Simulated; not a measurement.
How long does r²SCAN take for GeF4?

The system is a crystal of composition GeF4. A run at the r²SCAN level (5 atoms, 4×4×6 k mesh) finished in 32 s, on 1 thread of an Arm Neoverse V2, building on an earlier run. Every run below took under five minutes.

Cell: 5 atoms, space group P-4m2, edges of 6.002, 6.002 and 4.581 Å, angles of 90°, 33.00 Å³ per atom. Single points, computed with an electronic-structure code. Settings: a 4×4×6 k mesh; no spin polarisation. Hardware for each run: 1 thread of an Arm Neoverse V2.

Method  Basis        Gap (eV)  Pressure (GPa)  Largest force (eV/Å)  Wall time  Notes
PBE     PAW, 420 eV  6.20      –               –                     17 s       started from an earlier run; also analysis of states
PBEsol  PAW, 420 eV  6.21      −1.0            0.433                 1.8 min    also forces, stress, bands on a path, DOS, Bader charges and populations
r²SCAN  PAW, 500 eV  7.15      –               –                     32 s       started from an earlier run; also analysis of states

No ratio to PBE is drawn for r²SCAN, since the runs differ in settings.

The r²SCAN run was launched with:
    dft run input.yaml --threads 1 --pin off --max-ram 2560MiB --backend cpu --events-out ev --progress --plain --runs-dir out

Times are wall-clock times, each measured once on a host shared with other jobs, which makes it rough. The times of the program are those of a development build of December 2026. Gaps are read on the k mesh, which can miss the band edges. Results belong to these settings; their convergence is not shown here.
